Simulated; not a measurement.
# The cost of calculations on Ba8Hf8TeO23

The system is a supercell of composition Ba8Hf8TeO23 with a charge of +1 per cell. A relaxation of the atoms at the HSE06 level (40 atoms, 1×1×1 shifted k mesh) finished in 46 s, on one NVIDIA GB200 GPU and 8 threads of an Arm Neoverse V2.

Starting cell: 40 atoms, edges of 8.315 Å, angles of 90°, 14.37 Å³ per atom. Relaxation of the atoms, run with an electronic-structure code. Further output: populations and analysis of states. Settings: plane waves to 420 eV with PAW; a 1×1×1 shifted k mesh; spin-polarised; symmetry off. HSE06 took 46 s on one NVIDIA GB200 GPU and 8 threads of an Arm Neoverse V2. Result: gap 1.41 eV, net moment 1.00 μB.

Starting cell: 40 atoms, edges of 8.315 Å, angles of 90°, 14.37 Å³ per atom. Its atoms' positions may differ from those above. Relaxation of the atoms, computed with an electronic-structure code. Further output: populations. Settings: plane waves to 420 eV with PAW; a 1×1×1 shifted k mesh; no spin polarisation; symmetry off. PBEsol took 24 s on one NVIDIA H100 GPU and 4 threads of an AMD EPYC 7R13 (Zen 3). Result: no gap.

The HSE06 run was launched with `dft run in.yaml --threads 8 --pin off --max-ram 118750MiB --runs-dir r --events-out ev --progress --plain --backend cuda --devices 0, --max-vram 170GiB`.

Times are wall-clock times, each measured once on a shared host, where other jobs can slow it. Other jobs may have used the GPU too. The times of the program are those of a development build of December 2026. With spin, its times can include a search for a lower state. Gaps lie between the cell's highest filled and lowest empty level on the k mesh. The 1×1×1 mesh is coarse, and a denser one would cost more. The results hold for the settings shown, and need not be converged.
